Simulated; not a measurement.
The cost of calculations on HgBr

The system is a periodic cell of composition HgBr. A relaxation of cell and atoms at the r²SCAN+rVV10 level (4 atoms, 6×6×6 k mesh) needed 97 s, on 2 threads of an AMD EPYC 7R43 (Zen 3). Every run below took under five minutes.

Starting cell: 4 atoms, edges of 6.468, 6.468 and 4.631 Å, angles of 110.9°, 110.9° and 41.6°, 29.70 Å³ per atom. Relaxation of cell and atoms, computed with an electronic-structure code. Further output: fields on a grid. Settings: plane waves to 500 eV with PAW; a 6×6×6 k mesh; no spin polarisation. r²SCAN+rVV10 took 97 s on 2 threads of an AMD EPYC 7R43 (Zen 3). Result: relaxed volume 29.86 Å³/atom, gap 2.19 eV.

Starting cell: 4 atoms, space group C2/m, edges of 6.399, 6.399 and 5.255 Å, angles of 108.7°, 108.7° and 38.8°, 31.74 Å³ per atom. Relaxation of cell and atoms, run with an electronic-structure code. Further output: fields on a grid. Settings: plane waves to 420 eV with PAW; a 6×6×4 k mesh; no spin polarisation. PBEsol took 55 s on 2 threads of an AMD EPYC 7R43 (Zen 3). Result: relaxed volume 29.70 Å³/atom, gap 1.85 eV.

The r²SCAN+rVV10 run was launched with:
    dft run input.yaml --threads 2 --pin off --max-ram 2211MiB --backend cpu --events-out ev --progress --plain --runs-dir out

Each time is the wall time of a single run on a shared host, where other jobs can slow it. The times of the program are those of a development build of December 2026. Gaps are read on the k mesh, which can miss the band edges. Results belong to these settings; their convergence is not shown here.
